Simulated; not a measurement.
# Timings for C4H13B2N: HF and r²SCAN

C4H13B2N (SMILES BN(BC)C(C)C) has 20 atoms, and is taken here as neutral and with spin multiplicity 1. A run at the r²SCAN-D4/def2-SVP level (163 basis functions) needed 3.6 s, on 2 threads of an Arm Neoverse V2. Every run below took under ten seconds.

Neighbour distances include: C–N 1.47 Å, C–C 1.53 Å, B–N 1.41 to 1.43 Å, B–C 1.58 Å. Single points, computed with an electronic-structure code. Each run used 2 threads of an Arm Neoverse V2.

| Method | Basis | Energy (hartree) | Wall time | Notes |
| --- | --- | --- | --- | --- |
| r²SCAN-D4 | def2-SVP (163 functions) | −264.39206 | 3.6 s | no search from other starts |
| HF | STO-3G (48 functions) | −259.78743 | 0.32 s |  |

No cost ratio is given, since the runs differ in settings.

The r²SCAN-D4/def2-SVP run was launched with `dft run input.yaml --threads 2 --pin off --max-ram 5220MiB --events-out events.jsonl --progress --plain --runs-dir runs`.

Times are wall-clock times, each measured once on a host shared with other jobs, which makes it rough. The program was a development build of December 2026, and later builds may differ in speed. Unless noted, its times include a search for a lower state from other starts. Results belong to these settings; their convergence is not shown here.
